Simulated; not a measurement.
CH3LiSi: results and run times by method

CH3LiSi has 6 atoms, and is taken here as neutral and with spin multiplicity 1. A run at the CCSD(T)/def2-TZVPP level (134 basis functions) finished in 6.0 s, on 2 threads of an Intel Xeon Platinum 8259CL (Cascade Lake). Every run below took under ten seconds.

Neighbour distances include: Si–C 1.77 Å, Li–Si 2.36 Å, Li–C 2.10 Å, Si–H 1.51 Å. Single points, computed with an electronic-structure code. Settings: def2-TZVPP (134 functions). Each run used 2 threads of an Intel Xeon Platinum 8259CL (Cascade Lake).

Method     Energy (hartree)  Correlation energy (hartree)  HOMO–LUMO gap (eV)  Wall time  Notes
PBE-D4     −336.66731        –                             –                   1.3 s
r²SCAN-D4  −336.83435        –                             –                   1.9 s
B3LYP-D4   −336.93087        –                             –                   1.4 s
PBE0-D4    −336.70141        –                             4.31                1.4 s
ωB97M-V    −336.83878        –                             –                   4.8 s
CCSD(T)    −336.33906        −0.38283                      –                   6.0 s      6 frozen orbitals

On like hardware and at like settings, r²SCAN-D4 took about 1.5 times as long as PBE-D4, ωB97M-V about 3.7 times and CCSD(T) about 4.6 times.

The CCSD(T) run was launched with:
    dft run in.yaml --threads 2 --pin off --events-out ev --progress --plain --max-ram 4352MiB

Times are wall-clock times, each measured once on a host shared with other jobs, which makes it rough. The program was a development build of December 2026, and later builds may differ in speed. Unless noted, its times include a search for a lower state from other starts. The results hold for the settings shown, and need not be converged.
